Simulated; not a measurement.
# Timings for AlSbH5Te: r²SCAN, CCSD(T) and more

AlSbH5Te has 8 atoms, and is taken here as neutral and with spin multiplicity 2. A run at the CCSD(T)/def2-SVP level (95 basis functions) finished in 38 s, on 2 threads of an Arm Neoverse V1. Every run below took under a minute.

Neighbour distances include: Al–Te 2.62 Å, Al–Sb 2.79 Å, Te–H 1.67 Å, Sb–H 1.71 Å. Single points, run with an electronic-structure code. Settings: unrestricted; core potential. Hardware for each run: 2 threads of an Arm Neoverse V1.
- PBE0 (def2-TZVPD, 203 functions; also forces): 16 s; energy −753.61283 hartree, dipole 1.30 D
- MP2 (def2-TZVPP, 212 functions; 13 frozen orbitals): 11 s; energy −752.00414 hartree, correlation energy −0.90828 hartree
- CCSD(T) (def2-SVP, 95 functions; 13 frozen orbitals): 38 s; energy −751.36449 hartree, correlation energy −0.37512 hartree

No ratio to PBE0/def2-TZVPD is drawn for MP2/def2-TZVPP or CCSD(T)/def2-SVP, since the runs differ in settings.

Another geometry was used too. Neighbour distances include: Al–Te 2.53 Å, Al–Sb 2.74 Å, Te–H 1.65 Å, Sb–H 1.72 Å. Single point, computed with an electronic-structure code. Settings: def2-SVP (95 functions); unrestricted; no search from other starts; core potential. r²SCAN-D4 took 4.2 s on 2 threads of an Arm Neoverse V1. Result: energy −753.75863 hartree.

The CCSD(T)/def2-SVP run was launched with `dft run input.yaml --threads 2 --pin off --max-ram 4350MiB --events-out events.jsonl --progress --plain --runs-dir runs`.

Times are wall-clock times, each measured once on a shared host, where other jobs can slow it. The times of the program are those of a development build of December 2026. Unless noted, its times include a search for a lower state from other starts. Results belong to these settings; their convergence is not shown here.
